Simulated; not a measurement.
# How long does HSE06 take for HfTe2?

The system is a crystal of composition HfTe2. A run at the HSE06 level (6 atoms, 4×4×4 k mesh) needed 94 s, on 4 threads of an Arm Neoverse V2. Every run below took under five minutes.

Cell: 6 atoms, space group I4_1/amd, edges of 7.208 Å, angles of 133.2°, 133.2° and 68.4°, 32.62 Å³ per atom. Single points with forces and stress, run with an electronic-structure code. Settings: a 4×4×4 k mesh; no spin polarisation. Hardware for each run: 4 threads of an Arm Neoverse V2.
- r²SCAN (plane waves to 500 eV with PAW): 6.8 s; no gap, pressure 0.0 GPa, largest force 0.014 eV/Å
- HSE06 (plane waves to 420 eV with PAW): 94 s; gap 0.05 eV, pressure −0.2 GPa, largest force 0.050 eV/Å

No cost ratio is given, since the runs differ in settings.

The HSE06 run was launched with `dft run input.yaml --threads 4 --pin off --max-ram 4608MiB --backend cpu --events-out ev --progress --plain --runs-dir out`.

Each time is the wall time of a single run on a host shared with other jobs, which makes it rough. The program was a development build of December 2026, and later builds may differ in speed. Gaps are read on the k mesh, which can miss the band edges. Results belong to these settings; their convergence is not shown here.
